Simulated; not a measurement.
# What r²SCAN and CCSD(T) cost for C4H10GeO

C4H10GeO (SMILES CC=C[O][GeH2][CH3]) has 16 atoms, and is taken here as neutral and with spin multiplicity 1. A run at the CCSD(T)/def2-SVP level (152 basis functions) needed 20 s, on 4 threads of an Intel Xeon Platinum 8375C (Ice Lake).

Neighbour distances include: Ge–O 1.83 Å, Ge–C 1.96 Å, C–O 1.36 Å, C–C 1.35 to 1.50 Å. Single points, computed with an electronic-structure code. Each one ran with 4 threads of an Intel Xeon Platinum 8375C (Ice Lake).
- PBE0 (def2-SVPD, 221 functions; also forces): 4.2 s; energy −2309.70898 hartree, HOMO–LUMO gap 6.41 eV, dipole 1.76 D
- MP2 (def2-TZVPP, 343 functions; 14 frozen orbitals): 6.9 s; energy −2308.78771 hartree, correlation energy −1.17768 hartree
- CCSD(T) (def2-SVP, 152 functions; 14 frozen orbitals): 20 s; energy −2308.14679 hartree, correlation energy −1.06646 hartree

No ratio to PBE0/def2-SVPD is drawn for MP2/def2-TZVPP or CCSD(T)/def2-SVP, since the runs differ in settings.

Another geometry was used too. Neighbour distances include: Ge–O 1.77 Å, Ge–C 1.96 Å, C–O 1.35 Å, C–C 1.32 to 1.50 Å. Single point, run with an electronic-structure code. Settings: def2-SVP (152 functions); no search from other starts. r²SCAN-D4 took 1.2 s on 4 threads of an Intel Xeon Platinum 8375C (Ice Lake). Result: energy −2310.08347 hartree.

The CCSD(T)/def2-SVP run was launched with `dft run input.yaml --threads 4 --pin off --max-ram 7830MiB --events-out events.jsonl --progress --plain --runs-dir runs`.

Each time is the wall time of a single run on a shared host, where other jobs can slow it. The program was a development build of December 2026, and later builds may differ in speed. Unless noted, its times include a search for a lower state from other starts. The results hold for the settings shown, and need not be converged.
